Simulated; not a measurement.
# SnGe40H24O8Cl4: results and run times by method

The system is a slab of composition SnGe40H24O8Cl4. A run at the HSE06-D3(BJ) level (77 atoms, 1×1×1 k mesh) took 18 s, on one NVIDIA H100 GPU and 4 threads of an AMD EPYC 7R13 (Zen 3). Every run below took under a minute.

Cell: 77 atoms, edges of 11.316, 11.316 and 24.327 Å, angles of 90°. Single points, run with an electronic-structure code. Settings: a 1×1×1 k mesh; no spin polarisation. Hardware for each run: one NVIDIA H100 GPU and 4 threads of an AMD EPYC 7R13 (Zen 3).
- PBE-D3(BJ) (plane waves to 420 eV with PAW; also forces): 3.0 s; gap 1.25 eV, largest force 0.288 eV/Å
- r²SCAN+rVV10 (plane waves to 500 eV with PAW; also forces): 13 s; gap 1.53 eV, largest force 0.583 eV/Å
- HSE06-D3(BJ) (plane waves to 420 eV with PAW): 18 s; gap 2.01 eV

No ratio to PBE-D3(BJ) is drawn for r²SCAN+rVV10 or HSE06-D3(BJ), since the runs differ in settings. From PBE-D3(BJ) to HSE06-D3(BJ) the gap goes from 1.25 to 2.01 eV.

Times are wall-clock times, each measured once on a host shared with other jobs, which makes it rough. Other jobs may have used the GPU too. The times of the program are those of a development build of December 2026. Gaps lie between the cell's highest filled and lowest empty level on the k mesh. Results belong to these settings; their convergence is not shown here.
